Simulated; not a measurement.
# What PBE and r²SCAN cost for ZnSi70N96

The system is a supercell of composition ZnSi70N96 with a charge of −4 per cell. A run at the r²SCAN level (167 atoms, 1×1×1 k mesh) needed 34 s, on 8 threads of an AMD EPYC 7R13 (Zen 3). Every run below took under a minute.

Cell: 167 atoms, edges of 13.273, 13.273 and 11.705 Å, angles of 90°, 90° and 120°, 10.69 Å³ per atom. Single points with forces, computed with an electronic-structure code. Settings: no spin polarisation. Hardware for each run: 8 threads of an AMD EPYC 7R13 (Zen 3).

| Method | Basis | k mesh | Gap (eV) | Largest force (eV/Å) | Wall time |
| --- | --- | --- | --- | --- | --- |
| PBE | PAW (an earlier set), 420 eV | 1×1×1 shifted | 0.08 | 0.112 | 59 s |
| r²SCAN | PAW (an earlier set), 500 eV | 1×1×1 | 0.12 | 0.441 | 34 s |

No cost ratio is given, since the runs differ in settings.

The r²SCAN run was launched with `dft run input.yaml --threads 8 --pin off --max-ram 19783MiB --backend cpu --events-out ev --progress --plain --runs-dir out`.

Each time is the wall time of a single run on a shared host, where other jobs can slow it. The times of the program are those of a development build of December 2026. Gaps lie between the cell's highest filled and lowest empty level on the k mesh. Results belong to these settings; their convergence is not shown here.
